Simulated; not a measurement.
# The cost of calculations on C5H5N

C5H5N (SMILES C#CC(C)C#N) has 11 atoms, and is taken here as neutral and with spin multiplicity 1. A run at the CCSD(T)/def2-SVP level (109 basis functions) needed 22 s, on 2 threads of an Intel Xeon at 2.5 GHz (Skylake/Cascade Lake).

Neighbour distances: C–N 1.16 Å, C–C 1.21 to 1.54 Å, C–H 1.07 to 1.11 Å. Single points, run with an electronic-structure code. Each one ran with 2 threads of an Intel Xeon at 2.5 GHz (Skylake/Cascade Lake).
- MP2 (def2-TZVPP, 256 functions; 6 frozen orbitals): 15 s; energy −247.69118 hartree, correlation energy −0.97865 hartree
- CCSD(T) (def2-SVP, 109 functions; 6 frozen orbitals): 22 s; energy −247.31617 hartree, correlation energy −0.88225 hartree

No cost ratio is given, since the runs differ in settings.

Another geometry was used too. Neighbour distances: C–N 1.14 Å, C–C 1.20 to 1.54 Å, C–H 1.05 to 1.10 Å. Single point, computed with an electronic-structure code. Settings: def2-SVP (109 functions); no search from other starts. r²SCAN-D4 took 3.6 s on 2 threads of an Intel Xeon at 2.5 GHz (Skylake/Cascade Lake). Result: energy −247.85508 hartree, HOMO–LUMO gap 6.90 eV.

The CCSD(T)/def2-SVP run was launched with `dft run input.yaml --threads 2 --pin off --max-ram 5220MiB --events-out events.jsonl --progress --plain --runs-dir runs`.

Times are wall-clock times, each measured once on a shared host, where other jobs can slow it. The program was a development build of December 2026, and later builds may differ in speed. Unless noted, its times include a search for a lower state from other starts. The results hold for the settings shown, and need not be converged.
